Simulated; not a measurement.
# CsHO at 5 levels of theory: results, times and hardware

The system is a crystal of composition CsHO. A run at the HSE06 level (6 atoms, 4×4×4 k mesh) took 63 s, on 4 threads of an Arm Neoverse V2.

Cell: 6 atoms, space group Cmc2_1, edges of 6.110, 6.110 and 4.493 Å, angles of 90°, 90° and 138.5°, 18.54 Å³ per atom. Single points with forces, stress and bands on a path, run with an electronic-structure code. Settings: no spin polarisation. Each run used 4 threads of an Arm Neoverse V2.
- PBE (plane waves to 420 eV with PAW; 6×6×6 mesh; also fields on a grid): 5.8 s; gap 3.88 eV, pressure 1.6 GPa, largest force 0.472 eV/Å
- r²SCAN (plane waves to 500 eV with PAW; 6×6×6 mesh): 7.4 s; gap 4.53 eV, pressure 0.0 GPa, largest force 0.002 eV/Å
- HSE06 (plane waves to 420 eV with PAW; 4×4×4 mesh): 63 s; gap 5.43 eV, pressure 0.4 GPa, largest force 0.174 eV/Å
- PBE0 (plane waves to 420 eV with PAW; 4×4×4 mesh): 65 s; gap 6.16 eV, pressure 0.3 GPa, largest force 0.170 eV/Å

No ratio to PBE is drawn for r²SCAN, HSE06 or PBE0, since the runs differ in settings.

Starting cell: 6 atoms, space group Cmc2_1, edges of 6.278, 6.278 and 4.556 Å, angles of 90°, 90° and 138.5°, 19.82 Å³ per atom. Relaxations of cell and atoms, computed with an electronic-structure code. Settings: a 6×6×6 k mesh; no spin polarisation. Each run used 4 threads of an Arm Neoverse V2.
- LDA (plane waves to 420 eV with PAW; also fields on a grid): 37 s; relaxed volume 16.21 Å³/atom, gap 3.70 eV
- r²SCAN (plane waves to 500 eV with PAW): 39 s; relaxed volume 18.54 Å³/atom, gap 4.53 eV

No ratio is drawn from the two times, since the runs differ in settings.

The HSE06 run was launched with `dft run input.yaml --threads 4 --pin off --max-ram 5529MiB --backend cpu --events-out ev --progress --plain --runs-dir out`.

Times are wall-clock times, each measured once on a host shared with other jobs, which makes it rough. The times of the program are those of a development build of December 2026. Gaps are read on the k mesh, which can miss the band edges. The results hold for the settings shown, and need not be converged.
